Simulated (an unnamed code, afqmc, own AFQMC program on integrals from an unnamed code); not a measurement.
# C2H10InNOSi at 10 levels of theory: results, times and hardware

C2H10InNOSi has 16 atoms, and is taken here as neutral and with spin multiplicity 1. A run at the CCSD(T)/def2-TZVPP level (356 basis functions) needed 13 s in the unnamed code, on one NVIDIA H100 GPU and 1 thread of an AMD EPYC 7R13 (Zen 3).

Neighbour distances include: In–O 2.00 Å, In–N 2.02 Å, Si–O 1.64 Å, C–N 1.44 Å. Single points, computed with the unnamed code. Settings: core potential. Hardware for each run: one NVIDIA H100 GPU and 1 thread of an AMD EPYC 7R13 (Zen 3).

| Method | Basis | Energy (hartree) | Correlation energy (hartree) | Wall time | Notes |
| --- | --- | --- | --- | --- | --- |
| PBE | def2-TZVP (271 functions) | −691.53921 | – | 6.5 s | unrestricted |
| r²SCAN | def2-TZVP (271 functions) | −691.88340 | – | 10 s | unrestricted |
| HF | def2-SVP (150 functions) | −688.78531 | – | 2.1 s | unrestricted |
| B3LYP | def2-TZVP (271 functions) | −692.05772 | – | 6.5 s | unrestricted |
| PBE0 | def2-TZVP (271 functions) | −691.58594 | – | 7.5 s | unrestricted |
| ωB97M-V | def2-TZVP (271 functions) | −691.78409 | – | 11 s | unrestricted |
| B2PLYP | def2-TZVP (271 functions) | −691.37800 | – | 9.0 s | 18 frozen orbitals; unrestricted |
| MP2 | def2-QZVPP (680 functions) | −690.24703 | −1.07945 | 9.0 s | 18 frozen orbitals |
| CCSD(T) | def2-TZVPP (356 functions) | −690.24977 | −1.10394 | 13 s | 18 frozen orbitals |

No ratio to PBE/def2-TZVP is drawn for the higher levels, because of different settings or searches for a lower state.

The geometry is the same as above. Single point, run with afqmc (an in-house AFQMC program). Settings: def2-SVP (150 functions); 36 correlated electrons; integrals made beforehand; AFQMC/CISD (phaseless, with the CISD trial state; statistical error 0.70 millihartree). Result: energy −689.68932 hartree.

The CCSD(T)/def2-TZVPP run was launched with `dft run in.yaml --threads 1 --pin off --events-out ev --progress --plain --max-ram 24576MiB --backend cuda --devices 0, --max-vram 18GiB`.

Each time is the wall time of a single run on a shared host, where other jobs can slow it. Other jobs may have used the GPU too. The unnamed code was a development build of December 2026, and later builds may differ in speed. Unless noted, its times include a search for a lower state from other starts. Results belong to these settings; their convergence is not shown here.
